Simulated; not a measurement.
# The cost of calculations on Hf8CHO15

The system is a supercell of composition Hf8CHO15. A run at the HSE06 level (25 atoms, 1×1×1 shifted k mesh) took 52 s, on one NVIDIA H100 GPU and 2 threads of an AMD EPYC 7R13 (Zen 3), building on an earlier run.

Cell: 25 atoms, edges of 7.192, 7.352 and 7.330 Å, angles of 58.7°, 60.8° and 60.5°, 10.95 Å³ per atom. Single points with forces, computed with an electronic-structure code. Settings: a 1×1×1 shifted k mesh; spin-polarised; total moment held. Hardware for each run: one NVIDIA H100 GPU and 2 threads of an AMD EPYC 7R13 (Zen 3).
- PBE (plane waves to 550 eV with PAW (an earlier set)): 7.4 s; gap 0.92 eV, largest force 0.030 eV/Å, net moment 1.00 μB
- r²SCAN (plane waves to 500 eV with PAW (an earlier set)): 12 s; gap 1.52 eV, largest force 0.279 eV/Å, net moment 1.00 μB
- HSE06 (plane waves to 420 eV with PAW (an earlier set); started from an earlier run; also populations, field gradients and analysis of states): 52 s; gap 2.41 eV, largest force 0.284 eV/Å, net moment 1.00 μB

No ratio to PBE is drawn for r²SCAN or HSE06, since the runs differ in settings. At one k point in this cell, the results of HSE06 may be off.

Times are wall-clock times, each measured once on a host shared with other jobs, which makes it rough. Other jobs may have used the GPU too. The times of the program are those of a development build of December 2026. With spin, its times can include a search for a lower state. Gaps lie between the cell's highest filled and lowest empty level on the k mesh. The 1×1×1 mesh is coarse, and a denser one would cost more. Results belong to these settings; their convergence is not shown here.
